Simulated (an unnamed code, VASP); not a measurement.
# What r²SCAN cost for PbGe2P2

The system is a crystal of composition PbGe2P2. A relaxation of cell and atoms at the r²SCAN+rVV10 level (10 atoms, 6×6×2 k mesh) needed 3.5 h in VASP, with 1 MPI rank on an Intel Xeon.

Starting cell: 10 atoms, space group P4/nmm, edges of 3.927, 3.927 and 13.211 Å, angles of 90°, 20.37 Å³ per atom. Relaxation of cell and atoms, computed with VASP 6.6.1. Settings: plane waves to 550 eV with PAW (Ge_d, P, Pb_d); a 6×6×2 k mesh; no spin polarisation. r²SCAN+rVV10 took 3.5 h with 1 MPI rank on an Intel Xeon. Result: relaxed volume 20.79 Å³/atom, no gap.

The time of r²SCAN+rVV10 includes a first relaxation with PBE, which took 48 min.

Starting cell: 10 atoms, space group P4/nmm, edges of 4.170, 4.170 and 14.818 Å, angles of 90°, 25.77 Å³ per atom. Relaxation of cell and atoms, run with the unnamed code. Settings: plane waves to 420 eV with PAW; a 6×6×2 k mesh; no spin polarisation; PBEsol. Result: relaxed volume 20.37 Å³/atom, no gap.

Each step of the r²SCAN+rVV10 run was launched with `mpirun -np 1 vasp_std > vasp.out`.

Each time is the wall time of a single run on a host shared with other jobs, which makes it rough. The unnamed code was a development build of December 2026. The results hold for the settings shown, and need not be converged.
